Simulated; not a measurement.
CuAlS2 at 3 levels of theory: results, times and hardware

The system is a crystal of composition CuAlS2. A run at the HSE06 level (4 atoms, 6×6×4 k mesh) took 47 s, on 2 threads of an Arm Neoverse V1. Every run below took under a minute.

Cell: 4 atoms, space group P4/mmm, edges of 3.526, 3.526 and 4.885 Å, angles of 90°, 15.18 Å³ per atom. Single points with forces and stress, computed with an electronic-structure code. Settings: no spin polarisation. Each run used 2 threads of an Arm Neoverse V1.

Method  Basis        k mesh  Gap (eV)  Pressure (GPa)  Wall time  Notes
PBE     PAW, 420 eV  8×8×6   none      1.8             3.9 s      also bands on a path
r²SCAN  PAW, 500 eV  8×8×6   none      −0.2            9.0 s      also bands on a path
HSE06   PAW, 420 eV  6×6×4   none      0.2             47 s       also fields on a grid

No ratio to PBE is drawn for r²SCAN or HSE06, since the runs differ in settings.

Starting cell: 4 atoms, space group P4/mmm, edges of 3.550, 3.550 and 4.903 Å, angles of 90°, 15.45 Å³ per atom. Relaxation of cell and atoms, computed with an electronic-structure code. Settings: plane waves to 500 eV with PAW; a 6×6×6 k mesh; no spin polarisation. r²SCAN took 23 s on 2 threads of an Arm Neoverse V1. Result: relaxed volume 15.18 Å³/atom, no gap.

The HSE06 run was launched with:
    dft run input.yaml --threads 2 --pin off --max-ram 2211MiB --backend cpu --events-out ev --progress --plain --runs-dir out

Times are wall-clock times, each measured once on a shared host, where other jobs can slow it. The program was a development build of December 2026, and later builds may differ in speed. Results belong to these settings; their convergence is not shown here.
